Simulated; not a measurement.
# CH8OSi at 12 levels of theory: results, times and hardware

CH8OSi has 11 atoms, and is taken here as neutral and with spin multiplicity 1. A run at the CCSD(T)/def2-TZVPP level (216 basis functions) finished in 39 s, on 4 threads of an Intel Xeon Platinum 8259CL (Cascade Lake). Every run below took under a minute.

Neighbour distances: Si–C 1.87 Å, Si–H 1.49 Å, O–H 0.96 Å, C–H 1.09 Å. No bond of normal length joins CH6Si and H2O, which come within 2.60 Å. The geometry need not be a minimum. Single points, computed with an electronic-structure code. Each run used 4 threads of an Intel Xeon Platinum 8259CL (Cascade Lake).

| Method | Basis | Energy (hartree) | Correlation energy (hartree) | HOMO–LUMO gap (eV) | Wall time | Notes |
| --- | --- | --- | --- | --- | --- | --- |
| BLYP-D4 | def2-TZVPP (216 functions) | −407.65508 | – | – | 1.8 s |  |
| PBE-D4 | def2-TZVPP (216 functions) | −407.39791 | – | – | 1.7 s |  |
| B97M-V | def2-TZVPP (216 functions) | −407.59860 | – | – | 6.0 s |  |
| r²SCAN-D4 | def2-TZVPP (216 functions) | −407.60233 | – | – | 2.8 s |  |
| HF | STO-3G (27 functions) | −401.46766 | – | – | 0.10 s |  |
| B3LYP-D4 | def2-TZVPP (216 functions) | −407.73938 | – | – | 2.5 s |  |
| PBE0-D4 | def2-TZVPP (216 functions) | −407.44027 | – | 9.48 | 2.3 s |  |
| ωB97M-V | def2-TZVPP (216 functions) | −407.60551 | – | – | 5.5 s |  |
| PBE-QIDH | def2-TZVPP (216 functions) | −407.33908 | – | – | 4.8 s | 7 frozen orbitals |
| MP2 | def2-QZVPP (424 functions) | −407.02434 | −0.62492 | – | 16 s | 7 frozen orbitals |
| RPA@PBE | def2-TZVPP (216 functions) | −407.35662 | −1.00858 | – | 4.4 s | 7 frozen orbitals |
| CCSD(T) | def2-TZVPP (216 functions) | −407.03118 | −0.64685 | – | 39 s | 7 frozen orbitals |

With matching settings and hardware, PBE-QIDH/def2-TZVPP took about 2.8 times as long as PBE-D4/def2-TZVPP, RPA@PBE/def2-TZVPP about 2.5 times and CCSD(T)/def2-TZVPP about 23 times. No ratio to PBE-D4/def2-TZVPP is drawn for MP2/def2-QZVPP, since the runs differ in settings.

The CCSD(T)/def2-TZVPP run was launched with `dft run in.yaml --threads 4 --pin off --events-out ev --progress --plain --max-ram 9574MiB`.

Times are wall-clock times, each measured once on a shared host, where other jobs can slow it. The program was a development build of December 2026, and later builds may differ in speed. Unless noted, its times include a search for a lower state from other starts. Results belong to these settings; their convergence is not shown here.
